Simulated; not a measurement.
What PBE and CCSD(T) cost for GaHOF

GaHOF has 4 atoms, and is taken here with a charge of −1 and with spin multiplicity 1. A run at the CCSD(T)/def2-TZVPPD level (151 basis functions) needed 16 s, on 2 threads of an Arm Neoverse V1.

Neighbour distances: Ga–O 1.72 Å, F–H 1.07 Å. No bond of normal length joins GaO and HF, which come within 1.30 Å. Single points, computed with an electronic-structure code. Settings: def2-TZVPPD (151 functions). Hardware for each run: 2 threads of an Arm Neoverse V1.

Method     Energy (hartree)  Correlation energy (hartree)  HOMO–LUMO gap (eV)  Wall time  Notes
PBE-D4     −2100.24652       –                             –                   1.6 s
r²SCAN-D4  −2100.60968       –                             –                   3.8 s
B3LYP-D4   −2100.76080       –                             –                   2.8 s
PBE0-D4    −2100.26731       –                             5.23                2.3 s
ωB97M-V    −2100.54800       –                             –                   7.0 s
CCSD(T)    −2099.03922       −0.77823                      –                   16 s       11 frozen orbitals

At the same numerical settings on the same kind of machine, r²SCAN-D4 took about 2.3 times as long as PBE-D4, ωB97M-V about 4.4 times and CCSD(T) about 9.9 times.

The CCSD(T) run was launched with:
    dft run in.yaml --threads 2 --pin off --events-out ev --progress --plain --max-ram 4352MiB

Times are wall-clock times, each measured once on a shared host, where other jobs can slow it. The times of the program are those of a development build of December 2026. Unless noted, its times include a search for a lower state from other starts. Results belong to these settings; their convergence is not shown here.
